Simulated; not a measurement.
# How long does HSE06 take for CdGeAs2?

The system is a periodic cell of composition CdGeAs2. A run at the HSE06 level (64 atoms, 1×1×1 k mesh) took 52 s, on one NVIDIA H100 GPU and 11 threads of an AMD EPYC 7R13 (Zen 3). Every run below took under a minute.

Cell: 64 atoms, edges of 11.884, 11.884 and 11.306 Å, angles of 90°, 24.95 Å³ per atom. Single points with forces, populations and analysis of states, run with an electronic-structure code. Settings: a 1×1×1 k mesh; no spin polarisation. Each one ran with one NVIDIA H100 GPU and 11 threads of an AMD EPYC 7R13 (Zen 3).
- r²SCAN (plane waves to 500 eV with PAW): 5.4 s; gap 0.15 eV, largest force 0.362 eV/Å
- HSE06 (plane waves to 420 eV with PAW; also fields on a grid): 52 s; gap 0.57 eV, largest force 0.386 eV/Å

No cost ratio is given, since the runs differ in settings.

The HSE06 run was launched with `dft run in.yaml --threads 11 --pin off --max-ram 112100MiB --runs-dir r --events-out ev --progress --plain --backend cuda --devices 0, --max-vram 75GiB`.

Each time is the wall time of a single run on a shared host, where other jobs can slow it. Other jobs may have used the GPU too. The program was a development build of December 2026, and later builds may differ in speed. Gaps are read on the k mesh, which can miss the band edges. The results hold for the settings shown, and need not be converged.
